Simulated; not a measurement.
GaBH2OCl: results and run times by method

GaBH2OCl (SMILES [BH+][O][GaH][Cl]) has 6 atoms, and is taken here with a charge of +1 and with spin multiplicity 1. A run at the CCSD(T)/def2-TZVP level (159 basis functions) finished in 31 s, on 2 threads of an Intel Xeon Platinum 8488C (Sapphire Rapids). Every run below took under a minute.

Neighbour distances include: Ga–Cl 2.08 Å, Ga–O 2.00 Å, B–O 1.22 Å, Ga–H 1.52 Å. Single points, run with an electronic-structure code. Each run used 2 threads of an Intel Xeon Platinum 8488C (Sapphire Rapids).

Method   Basis                       Energy (hartree)  Correlation energy (hartree)  HOMO–LUMO gap (eV)  Wall time  Notes
PBE0     def2-TZVPD (195 functions)  −2485.69293       –                             7.36                6.6 s      also forces
CCSD(T)  def2-TZVP (159 functions)   −2484.14092       −0.74862                      –                   31 s       16 frozen orbitals

No ratio is drawn from the two times, since the runs differ in settings.

Another geometry was used too. Neighbour distances include: Ga–Cl 2.06 Å, Ga–O 2.14 Å, B–O 1.20 Å, Ga–H 1.54 Å. Single point, run with an electronic-structure code. Settings: def2-SVP (88 functions); no search from other starts. r²SCAN-D4 took 1.9 s on 2 threads of an Intel Xeon Platinum 8488C (Sapphire Rapids). Result: energy −2485.59551 hartree, HOMO–LUMO gap 6.18 eV.

The CCSD(T)/def2-TZVP run was launched with:
    dft run input.yaml --threads 2 --pin off --max-ram 4350MiB --events-out events.jsonl --progress --plain --runs-dir runs

Times are wall-clock times, each measured once on a shared host, where other jobs can slow it. The times of the program are those of a development build of December 2026. Unless noted, its times include a search for a lower state from other starts. Results belong to these settings; their convergence is not shown here.
